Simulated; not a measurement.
# C4H6N2S2: results and run times by method

C4H6N2S2 (SMILES CSCc1ncsn1) has 14 atoms, and is taken here as neutral and with spin multiplicity 1. A run at the CCSD(T)/def2-SVP level (150 basis functions) took 25 s, on 4 threads of an Intel Xeon Platinum 8175M (Skylake).

Neighbour distances include: N–S 1.68 Å, C–S 1.74 to 1.84 Å, C–N 1.31 to 1.38 Å, C–C 1.50 Å. Single points, run with an electronic-structure code. Each one ran with 4 threads of an Intel Xeon Platinum 8175M (Skylake).

| Method | Basis | Energy (hartree) | Correlation energy (hartree) | Wall time | Notes |
| --- | --- | --- | --- | --- | --- |
| MP2 | def2-TZVPP (354 functions) | −1060.43014 | −1.40783 | 14 s | 16 frozen orbitals |
| CCSD(T) | def2-SVP (150 functions) | −1059.67206 | −1.23612 | 25 s | 16 frozen orbitals |

No ratio is drawn from the two times, since the runs differ in settings.

Another geometry was used too. Neighbour distances include: N–S 1.63 Å, C–S 1.73 to 1.83 Å, C–N 1.29 to 1.36 Å, C–C 1.48 Å. Single point, run with an electronic-structure code. Settings: def2-SVP (150 functions); no search from other starts. r²SCAN-D4 took 2.0 s on 4 threads of an Intel Xeon Platinum 8175M (Skylake). Result: energy −1061.26350 hartree.

The CCSD(T)/def2-SVP run was launched with `dft run input.yaml --threads 4 --pin off --max-ram 7830MiB --events-out events.jsonl --progress --plain --runs-dir runs`.

Times are wall-clock times, each measured once on a shared host, where other jobs can slow it. The times of the program are those of a development build of December 2026. Unless noted, its times include a search for a lower state from other starts. The results hold for the settings shown, and need not be converged.
